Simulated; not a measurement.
# The cost of calculations on ZrAg4

ZrAg4 has 5 atoms, and is taken here with a charge of +1 and with spin multiplicity 2. A run at the RPA@PBE/def2-TZVP level (200 basis functions) took 25 s, on 4 threads of an Arm Neoverse V1, building on an earlier run.

Neighbour distances: Ag–Ag 2.63 to 2.67 Å, Zr–Ag 2.82 to 2.84 Å. Single points, run with an electronic-structure code. Settings: unrestricted; no search from other starts. Hardware for each run: 4 threads of an Arm Neoverse V1.

| Method | Basis | Energy (hartree) | Correlation energy (hartree) | Wall time | Notes |
| --- | --- | --- | --- | --- | --- |
| PBE-D4 | def2-TZVP (200 functions) | −634.91837 | – | 23 s | core potential; started from an earlier run; also forces |
| revPBE-D4 | def2-TZVP (200 functions) | −635.12940 | – | 22 s | core potential; started from an earlier run |
| r²SCAN-D4 | def2-TZVP (200 functions) | −635.06179 | – | 93 s | core potential; started from an earlier run |
| HF | STO-3G (135 functions) | −24089.55326 | – | 2.2 min |  |
| HSE06-D4 | def2-TZVP (200 functions) | −634.79485 | – | 38 s | core potential; started from an earlier run |
| LC-ωPBE | def2-TZVP (200 functions) | −634.87432 | – | 39 s | core potential; started from an earlier run |
| PBE0-D4 | def2-TZVP (200 functions) | −634.79845 | – | 39 s | core potential; started from an earlier run |
| MP2 | def2-TZVP (200 functions) | −633.00216 | −2.20051 | 41 s | no frozen orbitals; core potential; started from an earlier run |
| RPA@PBE | def2-TZVP (200 functions) | −633.60252 | −2.94024 | 25 s | no frozen orbitals; core potential; started from an earlier run |

No ratio to PBE-D4/def2-TZVP is drawn for the higher levels, since the runs differ in settings. ⟨S²⟩ of the unrestricted determinant reaches 4.89, against 0.75 for a pure spin state.

The RPA@PBE/def2-TZVP run was launched with `dft run in.yaml --threads 4 --pin off --events-out ev --progress --plain --max-ram 4787MiB`.

Each time is the wall time of a single run on a shared host, where other jobs can slow it. The program was a development build of December 2026, and later builds may differ in speed. Results belong to these settings; their convergence is not shown here.
